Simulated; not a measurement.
# What HF and r²SCAN cost for MgSiNH4OF

MgSiNH4OF has 9 atoms, and is taken here as neutral and with spin multiplicity 1. A run at the r²SCAN-D4/def2-SVP level (98 basis functions) took 1.9 s, on 2 threads of an Arm Neoverse V1. Every run below took under ten seconds.

Neighbour distances include: Mg–Si 2.59 Å, Si–O 1.64 Å, Mg–F 1.75 Å, Si–N 1.72 Å. Single points, run with an electronic-structure code. Each one ran with 2 threads of an Arm Neoverse V1.
- r²SCAN-D4 (def2-SVP, 98 functions; no search from other starts): 1.9 s; energy −721.38002 hartree
- HF (STO-3G, 37 functions): 0.16 s; energy −710.68226 hartree

No ratio is drawn from the two times, since the runs differ in settings.

The r²SCAN-D4/def2-SVP run was launched with `dft run input.yaml --threads 2 --pin off --max-ram 4350MiB --events-out events.jsonl --progress --plain --runs-dir runs`.

Each time is the wall time of a single run on a shared host, where other jobs can slow it. The times of the program are those of a development build of December 2026. Unless noted, its times include a search for a lower state from other starts. Results belong to these settings; their convergence is not shown here.
